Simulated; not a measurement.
The cost of calculations on NaAl47N47

The system is a supercell of composition NaAl47N47 with a charge of +1 per cell. A run at the HSE06 level (95 atoms, 1×1×1 shifted k mesh) finished in 18 s, on one NVIDIA H100 GPU and 4 threads of an AMD EPYC 7R13 (Zen 3), building on an earlier run.

Cell: 95 atoms, edges of 10.842, 10.842 and 10.035 Å, angles of 90°, 90° and 120°, 10.75 Å³ per atom. Single points with forces, computed with an electronic-structure code. Settings: no spin polarisation. Each one ran with one NVIDIA H100 GPU and 4 threads of an AMD EPYC 7R13 (Zen 3).

Method  Basis                         k mesh         Gap (eV)  Largest force (eV/Å)  Wall time  Notes
PBE     PAW (an earlier set), 420 eV  2×2×2 shifted  1.49      0.026                 6.7 s      started from an earlier run; also populations and analysis of states
r²SCAN  PAW (an earlier set), 500 eV  1×1×1 shifted  1.85      0.134                 3.5 s
HSE06   PAW (an earlier set), 420 eV  1×1×1 shifted  2.60      0.239                 18 s       started from an earlier run; also populations and analysis of states

No ratio to PBE is drawn for r²SCAN or HSE06, since the runs differ in settings.

Each time is the wall time of a single run on a host shared with other jobs, which makes it rough. Other jobs may have used the GPU too. The times of the program are those of a development build of December 2026. Gaps lie between the cell's highest filled and lowest empty level on the k mesh. The results hold for the settings shown, and need not be converged.
